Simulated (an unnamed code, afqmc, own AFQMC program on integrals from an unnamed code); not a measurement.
# Timings for SiNH2BrCl2: PBE and more

SiNH2BrCl2 has 7 atoms, and is taken here as neutral and with spin multiplicity 1.

Neighbour distances: Si–Br 2.22 Å, Si–Cl 2.05 Å, Si–N 1.70 Å, N–H 1.01 Å. Single points, run with the unnamed code.

| Method | Basis | Energy (hartree) | Correlation energy (hartree) | Wall time | Hardware | Notes |
| --- | --- | --- | --- | --- | --- | --- |
| PBE | def2-TZVP (202 functions) | −3839.28390 | – | 4.5 s | 2 threads, AMD EPYC 7R13 (Zen 3) | unrestricted |
| r²SCAN | def2-TZVP (202 functions) | −3840.13547 | – | 11 s | 2 threads, AMD EPYC 7R13 (Zen 3) | unrestricted |
| HF | def2-TZVP (202 functions) | −3836.22271 | – | 2.1 s | 1 × NVIDIA H100 + 2 threads, AMD EPYC 7R13 (Zen 3) | unrestricted |
| B3LYP | def2-TZVP (202 functions) | −3840.33356 | – | 8.5 s | 2 threads, AMD EPYC 7R13 (Zen 3) | unrestricted |
| PBE0 | def2-TZVP (202 functions) | −3839.47951 | – | 8.5 s | 2 threads, AMD EPYC 7R13 (Zen 3) | unrestricted |
| ωB97M-V | def2-TZVP (202 functions) | −3840.04240 | – | 21 s | 2 threads, AMD EPYC 7R13 (Zen 3) | unrestricted |
| B2PLYP | def2-TZVP (202 functions) | −3839.41959 | – | 11 s | 2 threads, AMD EPYC 7R13 (Zen 3) | 30 frozen orbitals; unrestricted |
| CCSD(T) | def2-TZVPP (233 functions) | −3837.18009 | −0.95510 | 4.9 s | 1 × NVIDIA H100 + 2 threads, AMD EPYC 7R13 (Zen 3) | 30 frozen orbitals |
| CCSD(T) | def2-QZVPP (416 functions) | −3837.35061 | −1.03897 | 12 s | 1 × NVIDIA H100 + 2 threads, AMD EPYC 7R13 (Zen 3) | 30 frozen orbitals |

No ratio to PBE/def2-TZVP is drawn for the higher levels, because of different hardware or settings or searches for a lower state.

The geometry is the same as above. Single point, computed with afqmc (an in-house AFQMC program). Settings: def2-TZVP (202 functions); 32 correlated electrons; integrals made beforehand. AFQMC/CISD (phaseless, with the CISD trial state; statistical error 0.63 millihartree) result: energy −3837.16684 hartree.

Neighbour distances at the start: Si–Br 2.21 Å, Si–Cl 1.96 to 2.01 Å, Si–N 1.67 Å, N–H 1.00 to 1.07 Å. Geometry optimisation, computed with the unnamed code. Settings: def2-SVP (110 functions). PBE0 took 12 s on one NVIDIA H100 GPU and 2 threads of an AMD EPYC 7R13 (Zen 3). Result: energy −3838.67411 hartree, dipole 2.66 D.

The AFQMC/CISD/def2-TZVP run was launched with `afqmc ham --method phaseless --trial cisd --walkers 400 --populations 10 --least-time 60 --time-step 0.005 --steps-per-block 50 --equilibration-blocks 28 --max-blocks 4000 --target-error 0.00034 --factor-cut 1e-05 --seed 2351 --release-times 0.21,0.42,0.63,0.9 --release-step 0.03 --release-every 5 --taylor-order 6`.

Each time is the wall time of a single run on a shared host, where other jobs can slow it. Other jobs may have used the GPU too. The unnamed code was a development build of December 2026, and later builds may differ in speed. Unless noted, its times include a search for a lower state from other starts. The results hold for the settings shown, and need not be converged.
